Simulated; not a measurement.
# How long does r²SCAN take for C3H2FNa?

C3H2FNa (SMILES FC[C]1=[C+][Na-]1) has 7 atoms, and is taken here as neutral and with spin multiplicity 1. A run at the r²SCAN-D4/def2-SVP level (81 basis functions) finished in 2.6 s, on 1 thread of an Arm Neoverse V1. Every run below took under ten seconds.

Neighbour distances: Na–C 2.13 to 2.58 Å, C–F 1.40 Å, C–C 1.22 to 1.46 Å, C–H 1.10 Å. Single points, run with an electronic-structure code. Each run used 1 thread of an Arm Neoverse V1.

| Method | Basis | Energy (hartree) | Wall time | Notes |
| --- | --- | --- | --- | --- |
| r²SCAN-D4 | def2-SVP (81 functions) | −377.20059 | 2.6 s | no search from other starts |
| HF | STO-3G (31 functions) | −371.15545 | 0.16 s |  |

No ratio is drawn from the two times, since the runs differ in settings.

The r²SCAN-D4/def2-SVP run was launched with `dft run input.yaml --threads 1 --pin off --max-ram 2610MiB --events-out events.jsonl --progress --plain --runs-dir runs`.

Each time is the wall time of a single run on a host shared with other jobs, which makes it rough. The program was a development build of December 2026, and later builds may differ in speed. Unless noted, its times include a search for a lower state from other starts. The results hold for the settings shown, and need not be converged.
